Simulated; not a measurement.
# What PBE and CCSD(T) cost for C2H4I

C2H4I has 7 atoms, and is taken here with a charge of +1 and with spin multiplicity 1. A run at the CCSD(T)/def2-TZVPP level (168 basis functions) needed 58 s, on 2 threads of an Arm Neoverse V2. Every run below took under a minute.

Neighbour distances: C–I 1.97 Å, C–C 1.44 Å, C–H 1.09 to 1.11 Å. Single points, computed with an electronic-structure code. Settings: def2-TZVPP (168 functions); core potential. Hardware for each run: 2 threads of an Arm Neoverse V2.

| Method | Energy (hartree) | Correlation energy (hartree) | HOMO–LUMO gap (eV) | Wall time | Notes |
| --- | --- | --- | --- | --- | --- |
| PBE-D4 | −375.90575 | – | – | 1.7 s |  |
| r²SCAN-D4 | −376.08645 | – | – | 3.8 s |  |
| B3LYP-D4 | −376.12567 | – | – | 2.4 s |  |
| PBE0-D4 | −375.93565 | – | 4.21 | 2.3 s |  |
| ωB97M-V | −375.95143 | – | – | 8.0 s |  |
| CCSD(T) | −375.27288 | −0.83957 | – | 58 s | 6 frozen orbitals |

On like hardware and at like settings, r²SCAN-D4 took about 2.2 times as long as PBE-D4, ωB97M-V about 4.7 times and CCSD(T) about 34 times.

The CCSD(T) run was launched with `dft run in.yaml --threads 2 --pin off --events-out ev --progress --plain --max-ram 4352MiB`.

Each time is the wall time of a single run on a shared host, where other jobs can slow it. The program was a development build of December 2026, and later builds may differ in speed. Unless noted, its times include a search for a lower state from other starts. The results hold for the settings shown, and need not be converged.
